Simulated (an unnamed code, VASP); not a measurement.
WBi at 3 levels of theory: results, times and hardware

The system is a crystal of composition WBi.

Starting cell: 2 atoms, space group Fm-3m, edges of 4.168 Å, angles of 60°, 25.60 Å³ per atom. Relaxations of cell and atoms, run with the unnamed code. Settings: plane waves to 420 eV with PAW; no spin polarisation.

Method  k mesh    Relaxed volume (Å³/atom)  Gap (eV)  Wall time  Hardware
PBE     12×12×12  23.48                     none      16 s       1 thread, Arm Neoverse V2
PBEsol  11×11×11  22.42                     none      14 s       1 thread, Arm Neoverse V1

No ratio is drawn from the two times, since the runs differ in hardware and settings.

Another cell: 2 atoms, space group Fm-3m, edges of 4.124 Å, angles of 60°, 24.80 Å³ per atom. Single point, computed with VASP 6.6.1. Settings: plane waves to 550 eV with PAW (Bi_d, W_sv); a 10×10×10 k mesh; no spin polarisation. r²SCAN result: no gap, pressure −7.4 GPa.

Each step of the r²SCAN run was launched with:
    mpirun -np 1 vasp_std > vasp.out

Each time is the wall time of a single run on a shared host, where other jobs can slow it. The unnamed code was a development build of December 2026, and later builds may differ in speed. Results belong to these settings; their convergence is not shown here.
